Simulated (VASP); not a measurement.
# Timings for Ca2: LDA and r²SCAN

The system is a slab of composition Ca2. A run at the r²SCAN level (2 atoms, 5×5×1 k mesh) needed 11 min in VASP, with 1 MPI rank on an Intel Xeon (Emerald Rapids).

Starting cell: 2 atoms, edges of 3.778, 3.778 and 23.085 Å, angles of 90°, 90° and 120°. Relaxation of the atoms, computed with VASP 6.6.1. Settings: plane waves to 450 eV with PAW (Ca_sv); a 10×10×1 k mesh; no spin polarisation. LDA took 3.4 min with 1 MPI rank on an AMD EPYC (Zen 4). Result: no gap.

Another structure of this composition: 2 atoms, edges of 3.846, 3.846 and 20.183 Å, angles of 90°, 90° and 113.8°. Single point with forces and stress, computed with VASP 6.6.1. Settings: plane waves to 440 eV with PAW (Ca_sv); a 5×5×1 k mesh; no spin polarisation. r²SCAN took 11 min with 1 MPI rank on an Intel Xeon (Emerald Rapids). Result: largest force 0.232 eV/Å.

The time of r²SCAN includes a first step with PBE, which took 83 s. A busy host probably lengthened the run of r²SCAN.

Each step of the r²SCAN run was launched with `mpirun -np 1 vasp_std > vasp.out`.

Times are wall-clock times, each measured once on a shared host, where other jobs can slow it. The results hold for the settings shown, and need not be converged.
